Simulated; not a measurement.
# What LDA and CCSD(T) cost for C3H5NZn

C3H5NZn has 10 atoms, and is taken here as neutral and with spin multiplicity 1. A run at the CCSD(T)/def2-TZVPP level (258 basis functions) needed 4.0 min, on 4 threads of an Arm Neoverse V1. Every run below took under five minutes.

Neighbour distances include: Zn–N 2.38 Å, Zn–C 2.12 to 2.17 Å, C–N 1.25 to 1.40 Å, C–C 1.50 Å. Single points, computed with an electronic-structure code. Each run used 4 threads of an Arm Neoverse V1.

| Method | Basis | Energy (hartree) | Correlation energy (hartree) | HOMO–LUMO gap (eV) | Dipole (D) | Wall time | Notes |
| --- | --- | --- | --- | --- | --- | --- | --- |
| LDA | def2-TZVPP (258 functions) | −1947.03147 | – | 2.90 | – | 1.6 s |  |
| revPBE-D4 | def2-TZVPP (258 functions) | −1951.31742 | – | 2.89 | – | 2.7 s |  |
| B97M-V | def2-TZVPP (258 functions) | −1951.09362 | – | 2.97 | – | 12 s |  |
| r²SCAN-D4 | def2-TZVPP (258 functions) | −1951.33966 | – | 3.11 | 0.34 | 6.0 s | also forces |
| HSE06-D4 | def2-TZVPP (258 functions) | −1950.98803 | – | 3.59 | – | 4.4 s |  |
| PBE0-D4 | def2-TZVPP (258 functions) | −1950.99920 | – | 4.34 | – | 3.9 s |  |
| r²SCANh-D4 | def2-TZVPP (258 functions) | −1951.31168 | – | 3.67 | – | 7.0 s |  |
| B2PLYP | def2-TZVPP (258 functions) | −1951.02402 | – | – | – | 8.5 s | 13 frozen orbitals |
| MP2 | def2-QZVPP (478 functions) | −1950.06688 | −1.30737 | – | – | 36 s | 13 frozen orbitals |
| RPA@PBE | def2-TZVPP (258 functions) | −1950.41341 | −1.77919 | – | – | 7.0 s | 13 frozen orbitals |
| CCSD(T) | def2-TZVPP (258 functions) | −1949.96152 | −1.25061 | – | – | 4.0 min | 13 frozen orbitals |

On like hardware and at like settings, B2PLYP/def2-TZVPP took about 5.3 times as long as LDA/def2-TZVPP, RPA@PBE/def2-TZVPP about 4.4 times and CCSD(T)/def2-TZVPP about 150 times. No ratio to LDA/def2-TZVPP is drawn for r²SCAN-D4/def2-TZVPP or MP2/def2-QZVPP, since the runs differ in settings.

The CCSD(T)/def2-TZVPP run was launched with `dft run in.yaml --threads 4 --pin off --events-out ev --progress --plain --max-ram 10444MiB`.

Times are wall-clock times, each measured once on a shared host, where other jobs can slow it. The program was a development build of December 2026, and later builds may differ in speed. Unless noted, its times include a search for a lower state from other starts. Results belong to these settings; their convergence is not shown here.
